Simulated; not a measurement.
# InP: results and run times by method

The system is a crystal of composition InP. A run at the r²SCAN level (8 atoms, 6×6×8 k mesh) took 16 s, on 4 threads of an Intel Xeon 6975P-C (Granite Rapids), building on an earlier run.

Cell: 8 atoms, space group P4_2/mnm, edges of 7.277, 7.277 and 4.215 Å, angles of 90°, 27.91 Å³ per atom. Single points, run with an electronic-structure code. Settings: no spin polarisation. Hardware for each run: 4 threads of an Intel Xeon 6975P-C (Granite Rapids).

| Method | Basis | k mesh | Gap (eV) | Pressure (GPa) | Largest force (eV/Å) | Wall time | Notes |
| --- | --- | --- | --- | --- | --- | --- | --- |
| PBE | PAW, 420 eV | 4×4×4 | 0.57 | 0.0 | 0.013 | 1.5 s | also forces and stress |
| r²SCAN | PAW, 500 eV | 6×6×8 | 1.01 | – | – | 16 s | started from an earlier run; also bands on a path |

No cost ratio is given, since the runs differ in settings.

The r²SCAN run was launched with `dft run input.yaml --threads 4 --pin off --max-ram 8192MiB --backend cpu --events-out ev --progress --plain --runs-dir out`.

Times are wall-clock times, each measured once on a shared host, where other jobs can slow it. The times of the program are those of a development build of December 2026. Gaps are read on the k mesh, which can miss the band edges. Results belong to these settings; their convergence is not shown here.
